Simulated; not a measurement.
# The cost of calculations on GeNH2S

GeNH2S (SMILES [NH2+]1[S+]=[Ge-]1) has 5 atoms, and is taken here with a charge of +1 and with spin multiplicity 3, which need not be its ground state. A run at the PBE0/def2-TZVPD level (155 basis functions) took 1.9 min, on 1 thread of an AMD EPYC (Zen 3). Every run below took under five minutes.

Neighbour distances: Ge–S 2.23 Å, Ge–N 2.11 Å, N–S 1.80 Å, N–H 1.03 Å. Single point, computed with an electronic-structure code. Settings: def2-TZVPD (155 functions); unrestricted. PBE0 took 1.9 min on 1 thread of an AMD EPYC (Zen 3). Result: energy −2530.35161 hartree.

Another geometry was used too. Neighbour distances: Ge–S 2.17 Å, Ge–N 2.10 Å, N–S 1.81 Å, N–H 1.02 Å. Single point, run with an electronic-structure code. Settings: def2-SVP (74 functions); unrestricted; no search from other starts. r²SCAN-D4 took 30 s on 1 thread of an AMD EPYC (Zen 3). Result: energy −2530.27370 hartree.

The PBE0/def2-TZVPD run was launched with `dft run input.yaml --threads 1 --pin off --max-ram 2610MiB --events-out events.jsonl --progress --plain --runs-dir runs`.

Each time is the wall time of a single run on a shared host, where other jobs can slow it. The times of the program are those of a development build of December 2026. Unless noted, its times include a search for a lower state from other starts. Results belong to these settings; their convergence is not shown here.
